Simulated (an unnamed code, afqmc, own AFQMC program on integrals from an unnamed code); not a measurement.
# Ga2GeH: results and run times by method

Ga2GeH has 4 atoms, and is taken here as neutral and with spin multiplicity 4, which need not be its ground state. A run at the CCSDT(Q)/cc-pVDZ level (86 basis functions) took 2.4 min in the unnamed code, on 1 thread of an AMD EPYC 7B13 (Zen 3).

Neighbour distances: Ga–Ge 2.44 Å, Ga–Ga 2.63 Å, Ga–H 1.86 to 1.90 Å. The geometry need not be a minimum. Single points, run with the unnamed code.

| Method | Basis | Energy (hartree) | Correlation energy (hartree) | Wall time | Hardware | Notes |
| --- | --- | --- | --- | --- | --- | --- |
| BLYP | cc-pVDZ (86 functions) | −5927.36846 | – | 9.5 s | 1 thread, AMD EPYC 7B13 (Zen 3) | unrestricted |
| PBE | cc-pVDZ (86 functions) | −5926.26594 | – | 10 s | 1 thread, AMD EPYC 7B13 (Zen 3) | unrestricted |
| r²SCAN | cc-pVDZ (86 functions) | −5927.11565 | – | 15 s | 1 thread, Intel Xeon 6975P-C (Granite Rapids) | unrestricted |
| HF | cc-pVDZ (86 functions) | −5922.30064 | – | 25 s | 1 thread, AMD EPYC 7B13 (Zen 3) | unrestricted |
| B3LYP | cc-pVDZ (86 functions) | −5927.30593 | – | 11 s | 1 thread, AMD EPYC 7B13 (Zen 3) | unrestricted |
| r²SCAN0 | cc-pVDZ (86 functions) | −5927.04414 | – | 21 s | 1 thread, AMD EPYC 7B13 (Zen 3) | unrestricted |
| ωB97M-V | cc-pVDZ (86 functions) | −5926.82585 | – | 23 s | 1 thread, Intel Xeon 6975P-C (Granite Rapids) | unrestricted |
| B2PLYP | cc-pVDZ (86 functions) | −5925.89932 | – | 10 s | 1 thread, AMD EPYC 7B13 (Zen 3) | 42 frozen orbitals; unrestricted |
| MP2 | 6-31G (89 functions) | −5921.48967 | −0.09868 | 47 s | 1 thread, AMD EPYC 7B13 (Zen 3) | 42 frozen orbitals; restricted open-shell; also forces |
| RPA@PBE | cc-pVDZ (86 functions) | −5922.57836 | −0.33758 | 16 s | 1 thread, AMD EPYC 7B13 (Zen 3) | 42 frozen orbitals; unrestricted |
| CCSD(T) | cc-pVDZ (86 functions) | −5922.50674 | −0.20610 | 73 s | 1 thread, AMD EPYC 7B13 (Zen 3) | 42 frozen orbitals; unrestricted; also forces |
| CCSDT(Q) | cc-pVDZ (86 functions) | −5922.50975 | −0.20910 | 2.4 min | 1 thread, AMD EPYC 7B13 (Zen 3) | 42 frozen orbitals; unrestricted |

No ratio to PBE/cc-pVDZ is drawn for the higher levels, because of different hardware or settings or searches for a lower state. CCSDT(Q)/cc-pVDZ lies 3.01 millihartree below CCSD(T)/cc-pVDZ.

The geometry is the same as above. Single point, run with afqmc (an in-house AFQMC program). Settings: cc-pVDZ (86 functions); unrestricted; 11 correlated electrons; integrals made beforehand. AFQMC/HF (phaseless, with the HF trial state; statistical error 2.35 millihartree) result: energy −5922.50616 hartree.

The CCSDT(Q)/cc-pVDZ run was launched with `dft run in.yaml --threads 1 --pin off --events-out ev --progress --plain --max-ram 2393MiB`.

Each time is the wall time of a single run on a shared host, where other jobs can slow it. The unnamed code was a development build of December 2026, and later builds may differ in speed. Unless noted, its times include a search for a lower state from other starts. The results hold for the settings shown, and need not be converged.
